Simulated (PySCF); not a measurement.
# C5H7FO at 2 levels of theory: results, times and hardware

C5H7FO (SMILES COC12CC1C2F) has 14 atoms, and is taken here as neutral and with spin multiplicity 1. An NMR calculation at the PBE0/pcSseg-1 level (154 basis functions) needed 42 s in PySCF, on 1 thread of an Intel Xeon at 2.5 GHz.

Neighbour distances: C–F 1.38 Å, C–O 1.36 to 1.42 Å, C–C 1.49 to 1.51 Å, C–H 1.07 to 1.09 Å. NMR calculation, run with PySCF 2.14.0 (with in-house routines). Settings: pcSseg-1 (154 functions); density fitting. PBE0 took 42 s on 1 thread of an Intel Xeon at 2.5 GHz. Result: mean C shielding 131.8 ppm, mean H shielding 28.32 ppm, HOMO–LUMO gap 9.22 eV.

Neighbour distances: C–F 1.38 Å, C–O 1.36 to 1.42 Å, C–C 1.49 to 1.51 Å, C–H 1.07 to 1.09 Å. NMR calculation with field gradients, computed with PySCF 2.14.0 (with in-house routines). Settings: 6-311G** (168 functions); density fitting. B97-2 took 31 s on 1 thread of an Intel Xeon Platinum 8259CL (Cascade Lake). Result: mean C shielding 136.0 ppm, mean H shielding 28.83 ppm, HOMO–LUMO gap 8.84 eV.

Times are wall-clock times, each measured once on a host shared with other jobs, which makes it rough. Results belong to these settings; their convergence is not shown here.
